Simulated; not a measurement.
What HF and r²SCAN cost for C3H2KNa

C3H2KNa has 7 atoms, and is taken here as neutral and with spin multiplicity 1. A run at the r²SCAN-D4/def2-SVP level (91 basis functions) needed 2.1 s, on 1 thread of an Intel Xeon 6975P-C (Granite Rapids). Every run below took under ten seconds.

Neighbour distances include: K–Na 3.23 Å, K–C 2.85 Å, Na–C 2.34 to 2.84 Å, C–C 1.26 to 1.36 Å. Single points, run with an electronic-structure code. Hardware for each run: 1 thread of an Intel Xeon 6975P-C (Granite Rapids).

Method     Basis                    Energy (hartree)  Wall time  Notes
r²SCAN-D4  def2-SVP (91 functions)  −877.25923        2.1 s      no search from other starts
HF         STO-3G (39 functions)    −866.09678        0.22 s

No cost ratio is given, since the runs differ in settings.

The r²SCAN-D4/def2-SVP run was launched with:
    dft run input.yaml --threads 1 --pin off --max-ram 2610MiB --events-out events.jsonl --progress --plain --runs-dir runs

Times are wall-clock times, each measured once on a shared host, where other jobs can slow it. The times of the program are those of a development build of December 2026. Unless noted, its times include a search for a lower state from other starts. The results hold for the settings shown, and need not be converged.
